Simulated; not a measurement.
# Ge3Se3Cl6: results and run times by method

Ge3Se3Cl6 has 12 atoms, and is taken here with a charge of +1 and with spin multiplicity 2. A run at the PBE0-D4/def2-TZVP level (510 basis functions) took 19 s, on one NVIDIA H100 GPU and 2 threads of an AMD EPYC 7R13 (Zen 3). Every run below took under a minute.

Neighbour distances: Ge–Se 2.37 Å, Ge–Cl 2.16 to 2.17 Å. Single points, computed with an electronic-structure code. Settings: def2-TZVP (510 functions); unrestricted; no search from other starts; density fitting. Each one ran with one NVIDIA H100 GPU and 2 threads of an AMD EPYC 7R13 (Zen 3).
- PBE-D4 (started from an earlier run): 16 s; energy −16194.00868 hartree
- PBE0-D4: 19 s; energy −16194.58887 hartree

No cost ratio is given, since the runs differ in settings.

The PBE0-D4 run was launched with `dft run in.yaml --threads 2 --pin off --events-out ev --progress --plain --max-ram 32768MiB --backend cuda --devices 0, --max-vram 18GiB`.

Each time is the wall time of a single run on a host shared with other jobs, which makes it rough. Other jobs may have used the GPU too. The times of the program are those of a development build of December 2026. Results belong to these settings; their convergence is not shown here.
